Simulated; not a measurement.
C2H5BSe: results and run times by method

C2H5BSe has 9 atoms, and is taken here with a charge of +1 and with spin multiplicity 2. A run at the r²SCAN50-D3(BJ)/ANO-RCC-VTZP level (203 basis functions) needed 40 s, on 2 threads of an Arm Neoverse V1. Every run below took under a minute.

Neighbour distances: C–Se 2.02 Å, B–Se 1.90 Å, B–C 1.53 to 1.54 Å, C–H 1.09 to 1.10 Å. Single point, run with an electronic-structure code. Settings: ANO-RCC-VTZP (203 functions); unrestricted. r²SCAN50-D3(BJ) took 40 s on 2 threads of an Arm Neoverse V1. Result: energy −2533.57496 hartree.

Another geometry was used too. Neighbour distances: C–Se 2.00 Å, B–Se 1.81 Å, B–C 1.50 to 1.62 Å, C–H 1.08 to 1.18 Å. The geometry need not be a minimum. Single point with forces, computed with an electronic-structure code. Settings: cc-pVTZ-DK (203 functions); unrestricted. B97M-V took 42 s on 2 threads of an Arm Neoverse V1. Result: energy −2533.14582 hartree.

The r²SCAN50-D3(BJ)/ANO-RCC-VTZP run was launched with:
    dft run in.yaml --threads 2 --pin off --events-out ev --progress --plain --max-ram 4352MiB

Each time is the wall time of a single run on a shared host, where other jobs can slow it. The program was a development build of December 2026, and later builds may differ in speed. Unless noted, its times include a search for a lower state from other starts. The results hold for the settings shown, and need not be converged.
